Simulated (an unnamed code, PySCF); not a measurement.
# How long does PBE0 take for BPH6?

BPH6 (SMILES B.P) has 8 atoms, and is taken here as neutral and with spin multiplicity 1. An NMR calculation at the PBE0/pcSseg-2 level (163 basis functions) finished in 7.6 s in PySCF, on 1 thread of an AMD EPYC 9R45 (Zen 5).

Neighbour distances: P–H 1.39 to 1.41 Å, B–H 1.17 Å. No bond of normal length joins BH3 and PH3, which come within 1.65 Å. Single points, run with the unnamed code. Hardware for each run: 2 threads of an Arm Neoverse V1.

| Method | Basis | Energy (hartree) | Notes |
| --- | --- | --- | --- |
| r²SCAN-D4 | def2-SVP (62 functions) | −369.55700 | no search from other starts |
| HF | STO-3G (20 functions) | −364.70370 |  |

Another geometry was used too. Neighbour distances: P–H 1.42 to 1.45 Å, B–H 1.19 to 1.20 Å. No bond of normal length joins BH3 and PH3, which come within 1.66 Å. NMR calculation with field gradients, computed with PySCF 2.14.0 (with in-house routines). Settings: pcSseg-2 (163 functions); density fitting. PBE0 took 7.6 s on 1 thread of an AMD EPYC 9R45 (Zen 5). Result: mean H shielding 28.19 ppm, HOMO–LUMO gap 6.97 eV.

The r²SCAN-D4/def2-SVP run was launched with `dft run input.yaml --threads 2 --pin off --max-ram 4350MiB --events-out events.jsonl --progress --plain --runs-dir runs`.

Times are wall-clock times, each measured once on a host shared with other jobs, which makes it rough. The unnamed code was a development build of December 2026. The results hold for the settings shown, and need not be converged.
